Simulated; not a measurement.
# What HF and r²SCAN cost for CHFOSn

CHFOSn (SMILES F.[C]1#[Sn][O]1) has 5 atoms, and is taken here as neutral and with spin multiplicity 1. A run at the r²SCAN-D4/def2-SVP level (73 basis functions) needed 1.4 s, on 1 thread of an Intel Xeon Platinum 8375C (Ice Lake). Every run below took under ten seconds.

Neighbour distances: Sn–O 2.23 Å, Sn–C 2.25 Å, C–O 1.23 Å, F–H 0.95 Å. No bond of normal length joins COSn and HF, which come within 1.93 Å. Single points, computed with an electronic-structure code. Hardware for each run: 1 thread of an Intel Xeon Platinum 8375C (Ice Lake).

| Method | Basis | Energy (hartree) | HOMO–LUMO gap (eV) | Wall time | Notes |
| --- | --- | --- | --- | --- | --- |
| r²SCAN-D4 | def2-SVP (73 functions) | −427.78335 | 0.36 | 1.4 s | no search from other starts; core potential |
| HF | STO-3G (43 functions) | −6172.96493 | – | 0.75 s |  |

No ratio is drawn from the two times, since the runs differ in settings.

The r²SCAN-D4/def2-SVP run was launched with `dft run input.yaml --threads 1 --pin off --max-ram 2610MiB --events-out events.jsonl --progress --plain --runs-dir runs`.

Times are wall-clock times, each measured once on a shared host, where other jobs can slow it. The program was a development build of December 2026, and later builds may differ in speed. Unless noted, its times include a search for a lower state from other starts. Results belong to these settings; their convergence is not shown here.
